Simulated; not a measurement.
# How long does CCSD(T) take for C2HAlSe?

C2HAlSe has 5 atoms, and is taken here as neutral and with spin multiplicity 1. A run at the CCSD(T)/def2-TZVPP level (166 basis functions) needed 23 s, on 2 threads of an Intel Xeon Platinum 8559C (Emerald Rapids). Every run below took under a minute.

Neighbour distances: Al–Se 2.12 Å, Al–C 1.87 Å, C–C 1.21 Å, C–H 1.07 Å. Single points, run with an electronic-structure code. Settings: def2-TZVPP (166 functions). Each one ran with 2 threads of an Intel Xeon Platinum 8559C (Emerald Rapids).

| Method | Energy (hartree) | Correlation energy (hartree) | HOMO–LUMO gap (eV) | Wall time | Notes |
| --- | --- | --- | --- | --- | --- |
| PBE-D4 | −2720.21867 | – | – | 1.3 s |  |
| r²SCAN-D4 | −2720.72654 | – | – | 2.4 s |  |
| B3LYP-D4 | −2720.87691 | – | – | 1.8 s |  |
| PBE0-D4 | −2720.31670 | – | 4.93 | 2.2 s |  |
| ωB97M-V | −2720.63570 | – | – | 4.5 s |  |
| CCSD(T) | −2718.76991 | −0.66486 | – | 23 s | 16 frozen orbitals |

With matching settings and hardware, r²SCAN-D4 took about 1.8 times as long as PBE-D4, ωB97M-V about 3.5 times and CCSD(T) about 17 times.

The CCSD(T) run was launched with `dft run in.yaml --threads 2 --pin off --events-out ev --progress --plain --max-ram 4352MiB`.

Each time is the wall time of a single run on a shared host, where other jobs can slow it. The times of the program are those of a development build of December 2026. Unless noted, its times include a search for a lower state from other starts. The results hold for the settings shown, and need not be converged.
